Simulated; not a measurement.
# What PBE and CCSD(T) cost for Si2H3O

Si2H3O has 6 atoms, and is taken here with a charge of −1 and with spin multiplicity 1. A run at the CCSD(T)/def2-TZVPPD level (187 basis functions) took 11 s, on 2 threads of an AMD EPYC 9R45 (Zen 5).

Neighbour distances: Si–O 1.60 to 1.76 Å, Si–H 1.54 to 1.57 Å. Single points, computed with an electronic-structure code. Settings: def2-TZVPPD (187 functions). Hardware for each run: 2 threads of an AMD EPYC 9R45 (Zen 5).
- PBE-D4: 0.95 s; energy −655.71813 hartree
- r²SCAN-D4: 1.6 s; energy −655.99757 hartree
- B3LYP-D4: 1.1 s; energy −656.15091 hartree
- PBE0-D4: 1.0 s; energy −655.76467 hartree, HOMO–LUMO gap 2.47 eV
- ωB97M-V: 2.9 s; energy −656.02711 hartree
- CCSD(T) (11 frozen orbitals): 11 s; energy −655.06942 hartree, correlation energy −0.53610 hartree

At the same numerical settings on the same kind of machine, ωB97M-V took about 1.8 times as long as r²SCAN-D4, and CCSD(T) about 6.6 times.

The CCSD(T) run was launched with `dft run in.yaml --threads 2 --pin off --events-out ev --progress --plain --max-ram 4352MiB`.

Each time is the wall time of a single run on a host shared with other jobs, which makes it rough. The program was a development build of December 2026, and later builds may differ in speed. Unless noted, its times include a search for a lower state from other starts. The results hold for the settings shown, and need not be converged.
